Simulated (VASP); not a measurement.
What PBE and r²SCAN cost for Mn2CuN2

The system is a periodic cell of composition Mn2CuN2. A run at the r²SCAN level (5 atoms, 8×8×4 k mesh) needed 25 min in VASP, with 1 MPI rank on an Intel Xeon.

Cell: 5 atoms, edges of 3.227, 3.227 and 6.371 Å, angles of 104.8°, 104.8° and 59.8°, 10.95 Å³ per atom. Single points with forces, stress and populations, run with VASP 6.6.1. Settings: spin-polarised. Each run used 1 MPI rank on an Intel Xeon.

Method  Basis                       k mesh   Gap (eV)  Pressure (GPa)  Largest force (eV/Å)  Net moment (μB)  Wall time  Notes
PBE     PAW (Cu, Mn_pv, N), 520 eV  14×14×6  none      −1.3            0.125                 2.82             16 min
r²SCAN  PAW (Cu, Mn_pv, N), 660 eV  8×8×4    none      2.2             0.206                 4.33             25 min     also fields on a grid

No ratio is drawn from the two times, since the runs differ in settings. The time of r²SCAN includes a first step with PBE, which took 6.8 min.

Each step of the r²SCAN run was launched with:
    mpirun -np 1 vasp_std > vasp.out

Each time is the wall time of a single run on a host shared with other jobs, which makes it rough. The results hold for the settings shown, and need not be converged.
